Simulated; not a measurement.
# C5H5ClF2Ti: results and run times by method

C5H5ClF2Ti (SMILES [F][Ti]1234([F])([Cl])[CH]5[CH]1[CH]2[CH]3[CH]54) has 14 atoms, and is taken here as neutral and with spin multiplicity 1. A run at the CCSD(T)/def2-TZVPP level (393 basis functions) took 37 s, on one NVIDIA H100 GPU and 2 threads of an AMD EPYC 7R13 (Zen 3). Every run below took under a minute.

Neighbour distances include: Ti–Cl 2.22 Å, Ti–F 1.77 Å, Ti–C 2.33 to 2.36 Å, C–C 1.40 to 1.42 Å. Single points, computed with an electronic-structure code. Hardware for each run: one NVIDIA H100 GPU and 2 threads of an AMD EPYC 7R13 (Zen 3).

| Method | Basis | Energy (hartree) | Correlation energy (hartree) | HOMO–LUMO gap (eV) | Dipole (D) | Wall time | Notes |
| --- | --- | --- | --- | --- | --- | --- | --- |
| LDA | def2-TZVPP (393 functions) | −1696.77969 | – | 3.28 | – | 3.3 s |  |
| BLYP-D4 | def2-TZVPP (393 functions) | −1703.27951 | – | 3.28 | – | 3.5 s |  |
| B97M-V | def2-TZVPP (393 functions) | −1702.93549 | – | 3.71 | – | 6.5 s |  |
| r²SCAN-D4 | def2-TZVPP (393 functions) | −1703.08456 | – | 3.65 | 3.80 | 3.7 s | also forces |
| HSE06-D4 | def2-TZVPP (393 functions) | −1702.51378 | – | 4.70 | – | 6.5 s |  |
| PBE0-D4 | def2-TZVPP (393 functions) | −1702.54961 | – | 5.48 | – | 4.3 s |  |
| r²SCAN0-D4 | def2-TZVPP (393 functions) | −1702.98732 | – | 5.68 | – | 6.0 s |  |
| B2PLYP | def2-TZVPP (393 functions) | −1702.74864 | – | – | – | 3.9 s | 17 frozen orbitals |
| MP2 | def2-QZVPP (712 functions) | −1701.56322 | −2.10275 | – | – | 8.5 s | 17 frozen orbitals |
| RPA@PBE | def2-TZVPP (393 functions) | −1702.26584 | −3.00338 | – | – | 7.0 s | 17 frozen orbitals |
| CCSD(T) | def2-TZVPP (393 functions) | −1701.47735 | −2.06088 | – | – | 37 s | 17 frozen orbitals |

No ratio to LDA/def2-TZVPP is drawn for the higher levels, because of different settings or a GPU on a shared host.

The CCSD(T)/def2-TZVPP run was launched with `dft run in.yaml --threads 2 --pin off --events-out ev --progress --plain --max-ram 22528MiB --backend cuda --devices 0, --max-vram 18GiB`.

Each time is the wall time of a single run on a host shared with other jobs, which makes it rough. Other jobs may have used the GPU too. The times of the program are those of a development build of December 2026. Unless noted, its times include a search for a lower state from other starts. Results belong to these settings; their convergence is not shown here.
